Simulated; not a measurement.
# C4H9LiN2 at 3 levels of theory: results, times and hardware

C4H9LiN2 has 16 atoms, and is taken here as neutral and with spin multiplicity 3, which need not be its ground state. A run at the CCSD(T)/def2-SVP level (138 basis functions) took 4.6 min, on 2 threads of an Arm Neoverse V2. Every run below took under five minutes.

Neighbour distances include: C–N 1.40 to 1.42 Å, C–C 1.50 Å, Li–N 1.87 Å, Li–C 2.34 Å. Single points, run with an electronic-structure code. Settings: unrestricted. Each one ran with 2 threads of an Arm Neoverse V2.

| Method | Basis | Energy (hartree) | Correlation energy (hartree) | Wall time | Notes |
| --- | --- | --- | --- | --- | --- |
| MP2 | def2-TZVPP (331 functions) | −274.19685 | −1.10834 | 52 s | 6 frozen orbitals |
| CCSD(T) | def2-SVP (138 functions) | −273.76840 | −0.97773 | 4.6 min | 6 frozen orbitals |

No ratio is drawn from the two times, since the runs differ in settings.

Another geometry was used too. Neighbour distances include: C–N 1.33 to 1.43 Å, C–C 1.51 Å, Li–N 1.88 Å, Li–C 2.20 Å. Single point, run with an electronic-structure code. Settings: def2-SVPD (204 functions); unrestricted. PBE0 took 66 s on 2 threads of an Arm Neoverse V2. Result: energy −274.25760 hartree.

The CCSD(T)/def2-SVP run was launched with `dft run input.yaml --threads 2 --pin off --max-ram 6090MiB --events-out events.jsonl --progress --plain --runs-dir runs`.

Times are wall-clock times, each measured once on a host shared with other jobs, which makes it rough. The times of the program are those of a development build of December 2026. Unless noted, its times include a search for a lower state from other starts. The results hold for the settings shown, and need not be converged.
